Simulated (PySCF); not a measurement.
# C6H14OSi: results and run times by method

C6H14OSi (SMILES COCC1CC[SiH2]C1) has 22 atoms, and is taken here as neutral and with spin multiplicity 1. An NMR calculation at the PBE0/pcSseg-1 level (213 basis functions) needed 73 s in PySCF, on 1 thread of an Arm Neoverse N1. Every run below took under five minutes.

Neighbour distances include: Si–C 1.90 Å, C–O 1.39 to 1.40 Å, C–C 1.51 to 1.54 Å, Si–H 1.50 Å. NMR calculations, run with PySCF 2.14.0 (with in-house routines). Settings: pcSseg-1 (213 functions); density fitting. Each one ran with 1 thread of an Arm Neoverse N1.

| Method | Mean C shielding (ppm) | Mean H shielding (ppm) | HOMO–LUMO gap (eV) | Wall time | Notes |
| --- | --- | --- | --- | --- | --- |
| KT2 | 141.9 | 28.85 | 6.06 | 99 s |  |
| PBE0 | 145.0 | 28.97 | 8.49 | 73 s | continuum solvent, dimethylsulfoxide |

No ratio is drawn from the two times, since the runs differ in settings.

Times are wall-clock times, each measured once on a host shared with other jobs, which makes it rough. Results belong to these settings; their convergence is not shown here.
